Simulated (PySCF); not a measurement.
AsH3F2: results and run times by method

AsH3F2 has 6 atoms, and is taken here as neutral and with spin multiplicity 1. An NMR calculation at the PBE0/pcSseg-2 level (177 basis functions) finished in 28 s in PySCF, on 1 thread of an Arm Neoverse N1.

Neighbour distances: As–F 1.75 Å, As–H 1.50 Å. No bond of normal length joins F and AsH3F, which come within 1.99 Å. TDDFT calculation with polarisability, run with PySCF 2.14.0 (with in-house routines). Settings: def2-TZVPD (161 functions); density fitting. CAM-B3LYP (6 singlets and 2 triplets) took 21 s on 1 thread of an Arm Neoverse N1. Result: lowest singlet excitation 1.98 eV, HOMO–LUMO gap 4.91 eV.

The geometry is the same as above. NMR calculation with field gradients and a triplet excitation, run with PySCF 2.14.0 (with in-house routines). Settings: pcSseg-2 (177 functions); density fitting. PBE0 took 28 s on 1 thread of an Arm Neoverse N1. Result: mean H shielding 25.16 ppm, HOMO–LUMO gap 3.07 eV.

Times are wall-clock times, each measured once on a shared host, where other jobs can slow it. Results belong to these settings; their convergence is not shown here.
